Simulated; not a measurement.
# The cost of calculations on GeSi3H10

GeSi3H10 has 14 atoms, and is taken here as neutral and with spin multiplicity 1. A run at the r²SCAN-D4/def2-SVP level (136 basis functions) finished in 1.3 s, on 2 threads of an AMD EPYC 9R45 (Zen 5). Every run below took under ten seconds.

Neighbour distances: Ge–Si 2.34 Å, Si–Si 2.20 Å, Ge–H 1.61 Å, Si–H 1.47 to 1.48 Å. No bond of normal length joins GeSiH4, Si2H4, H and H, which come within 0.79 Å. Single points, run with an electronic-structure code. Hardware for each run: 2 threads of an AMD EPYC 9R45 (Zen 5).

| Method | Basis | Energy (hartree) | HOMO–LUMO gap (eV) | Wall time | Notes |
| --- | --- | --- | --- | --- | --- |
| r²SCAN-D4 | def2-SVP (136 functions) | −2950.67251 | 2.21 | 1.3 s | no search from other starts |
| HF | STO-3G (55 functions) | −2914.07619 | – | 0.20 s |  |

No ratio is drawn from the two times, since the runs differ in settings.

The r²SCAN-D4/def2-SVP run was launched with `dft run input.yaml --threads 2 --pin off --max-ram 4350MiB --events-out events.jsonl --progress --plain --runs-dir runs`.

Times are wall-clock times, each measured once on a host shared with other jobs, which makes it rough. The program was a development build of December 2026, and later builds may differ in speed. Unless noted, its times include a search for a lower state from other starts. Results belong to these settings; their convergence is not shown here.
